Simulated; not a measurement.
# The cost of calculations on ScH6O3Cl3

ScH6O3Cl3 has 13 atoms, and is taken here as neutral and with spin multiplicity 1. A run at the RPA@PBE/def2-TZVP level (285 basis functions) took 12 s, on 4 threads of an Arm Neoverse V2, building on an earlier run. Every run below took under a minute.

Neighbour distances: Sc–Cl 2.36 to 2.44 Å, Sc–O 2.20 to 2.25 Å, O–H 0.97 to 0.98 Å. Single points, computed with an electronic-structure code. Settings: no search from other starts. Each one ran with 4 threads of an Arm Neoverse V2.

| Method | Basis | Energy (hartree) | Correlation energy (hartree) | HOMO–LUMO gap (eV) | Dipole (D) | Wall time | Notes |
| --- | --- | --- | --- | --- | --- | --- | --- |
| PBE-D4 | def2-TZVP (285 functions) | −2370.06251 | – | 4.36 | 3.07 | 5.5 s | started from an earlier run; also forces |
| r²SCAN-D4 | def2-TZVP (285 functions) | −2370.86025 | – | 4.82 | – | 9.5 s | started from an earlier run |
| HF | STO-3G (66 functions) | −2341.47363 | – | 17.55 | – | 0.35 s |  |
| B3LYP-D4 | def2-TZVP (285 functions) | −2371.17136 | – | 6.20 | – | 8.0 s | started from an earlier run |
| BHLYP-D4 | def2-TZVP (285 functions) | −2370.97641 | – | 9.15 | – | 9.0 s | started from an earlier run |
| PBE0-D4 | def2-TZVP (285 functions) | −2370.20676 | – | 6.79 | – | 9.0 s | started from an earlier run |
| MP2 | def2-TZVP (285 functions) | −2368.46122 | −1.61155 | – | – | 7.5 s | 23 frozen orbitals; started from an earlier run |
| RPA@PBE | def2-TZVP (285 functions) | −2369.26947 | −2.53816 | – | – | 12 s | 23 frozen orbitals; started from an earlier run |

No ratio to PBE-D4/def2-TZVP is drawn for the higher levels, since the runs differ in settings.

The RPA@PBE/def2-TZVP run was launched with `dft run in.yaml --threads 4 --pin off --events-out ev --progress --plain --max-ram 4787MiB`.

Times are wall-clock times, each measured once on a shared host, where other jobs can slow it. The program was a development build of December 2026, and later builds may differ in speed. Results belong to these settings; their convergence is not shown here.
